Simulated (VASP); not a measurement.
# How long does r²SCAN take for TmN?

The system is a crystal of composition TmN. A run at the r²SCAN level (2 atoms, 12×12×12 k mesh) finished in 8.9 min in VASP, with 1 MPI rank on an Intel Xeon (Emerald Rapids).

Cell: 2 atoms, space group Pm-3m, edges of 2.969 Å, angles of 90°, 13.08 Å³ per atom. Single points with populations, run with VASP 6.6.1. Settings: spin-polarised.

| Method | Basis | k mesh | Gap (eV) | Pressure (GPa) | Net moment (μB) | Wall time | Hardware | Notes |
| --- | --- | --- | --- | --- | --- | --- | --- | --- |
| PBE | PAW (N, Tm), 600 eV | 8×8×8 | none | 1.3 | 1.79 | 49 s | 1 MPI rank, Intel Xeon | also fields on a grid |
| r²SCAN | PAW (N, Tm), 800 eV | 12×12×12 | none | −4.0 | 1.76 | 8.9 min | 1 MPI rank, Intel Xeon (Emerald Rapids) |  |

No ratio is drawn from the two times, since the runs differ in hardware and settings. The time of r²SCAN includes a first step with PBE, which took 2.9 min.

Each step of the r²SCAN run was launched with `mpirun -np 1 vasp_std > vasp.out`.

Times are wall-clock times, each measured once on a shared host, where other jobs can slow it. Some runs may not have reached the lowest state. The results hold for the settings shown, and need not be converged.
